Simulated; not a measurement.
# What PBE and CCSD(T) cost for Si2H3O

Si2H3O has 6 atoms, and is taken here with a charge of +1 and with spin multiplicity 1. A run at the CCSD(T)/def2-TZVPP level (157 basis functions) took 16 s, on 2 threads of an Intel Xeon Platinum 8259CL (Cascade Lake). Every run below took under a minute.

Neighbour distances: Si–Si 2.32 Å, Si–H 1.71 Å, O–H 0.97 Å. No bond of normal length joins H2O and Si2H, which come within 2.23 Å. Single points, computed with an electronic-structure code. Settings: def2-TZVPP (157 functions). Hardware for each run: 2 threads of an Intel Xeon Platinum 8259CL (Cascade Lake).
- PBE-D4: 2.1 s; energy −655.33148 hartree
- r²SCAN-D4: 3.5 s; energy −655.59881 hartree
- B3LYP-D4: 2.9 s; energy −655.74820 hartree
- PBE0-D4: 2.8 s; energy −655.37670 hartree, HOMO–LUMO gap 3.21 eV
- ωB97M-V: 8.0 s; energy −655.64212 hartree
- CCSD(T) (11 frozen orbitals): 16 s; energy −654.67618 hartree, correlation energy −0.50094 hartree

On like hardware and at like settings, r²SCAN-D4 took about 1.7 times as long as PBE-D4, ωB97M-V about 3.8 times and CCSD(T) about 7.6 times.

The CCSD(T) run was launched with `dft run in.yaml --threads 2 --pin off --events-out ev --progress --plain --max-ram 4352MiB`.

Times are wall-clock times, each measured once on a shared host, where other jobs can slow it. The program was a development build of December 2026, and later builds may differ in speed. Unless noted, its times include a search for a lower state from other starts. Results belong to these settings; their convergence is not shown here.
